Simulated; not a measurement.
# C4Br2O8V: results and run times by method

C4Br2O8V has 15 atoms, and is taken here with a charge of −2 and with spin multiplicity 2. A run at the RPA@PBE/def2-TZVP level (513 basis functions) finished in 16 s, on one NVIDIA H100 GPU and 2 threads of an AMD EPYC 7R13 (Zen 3), building on an earlier run.

Neighbour distances include: V–Br 2.51 Å, V–O 1.90 to 1.99 Å, V–C 2.82 to 2.85 Å, C–O 1.22 to 1.32 Å. Single points, run with an electronic-structure code. Settings: def2-TZVP (513 functions); unrestricted; no search from other starts; started from an earlier run. Each run used one NVIDIA H100 GPU and 2 threads of an AMD EPYC 7R13 (Zen 3).
- BLYP-D4 (density fitting): 6.5 s; energy −6847.31506 hartree
- PBE-D4 (density fitting; also forces): 9.0 s; energy −6845.53308 hartree
- r²SCAN-D4 (density fitting): 12 s; energy −6846.87196 hartree
- PBE0-D4 (density fitting): 8.0 s; energy −6845.64810 hartree
- MP2 (35 frozen orbitals): 15 s; energy −6842.13497 hartree, correlation energy −3.44504 hartree
- RPA@PBE (35 frozen orbitals): 16 s; energy −6843.55421 hartree, correlation energy −5.18445 hartree

No ratio to PBE-D4 is drawn for the higher levels, since the runs differ in settings. The highest filled level lies above zero in at least one run, where the extra charge is then held only by the finite basis.

The RPA@PBE run was launched with `dft run in.yaml --threads 2 --pin off --events-out ev --progress --plain --max-ram 22528MiB --backend cuda --devices 0, --max-vram 18GiB`.

Each time is the wall time of a single run on a shared host, where other jobs can slow it. Other jobs may have used the GPU too. The program was a development build of December 2026, and later builds may differ in speed. The results hold for the settings shown, and need not be converged.
